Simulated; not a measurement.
OsSb2: results and run times by method

The system is a crystal of composition OsSb2. A run at the r²SCAN level (6 atoms, 6×6×8 k mesh) needed 61 s, on 1 thread of an Arm Neoverse V2. Every run below took under five minutes.

Cell: 6 atoms, space group P4_2/mnm, edges of 6.074, 6.074 and 4.119 Å, angles of 90°, 25.33 Å³ per atom. Single points with forces and stress, run with an electronic-structure code. Settings: a 6×6×8 k mesh; no spin polarisation. Each run used 1 thread of an Arm Neoverse V2.

Method  Basis        Gap (eV)  Pressure (GPa)  Largest force (eV/Å)  Wall time  Notes
PBE     PAW, 420 eV  none      0.0             0.002                 2.9 min    also bands on a path, DOS, Bader charges, populations and fields on a grid
r²SCAN  PAW, 500 eV  none      −2.4            0.013                 61 s

No ratio is drawn from the two times, since the runs differ in settings.

The r²SCAN run was launched with:
    dft run input.yaml --threads 1 --pin off --max-ram 2560MiB --backend cpu --events-out ev --progress --plain --runs-dir out

Each time is the wall time of a single run on a shared host, where other jobs can slow it. The times of the program are those of a development build of December 2026. Results belong to these settings; their convergence is not shown here.
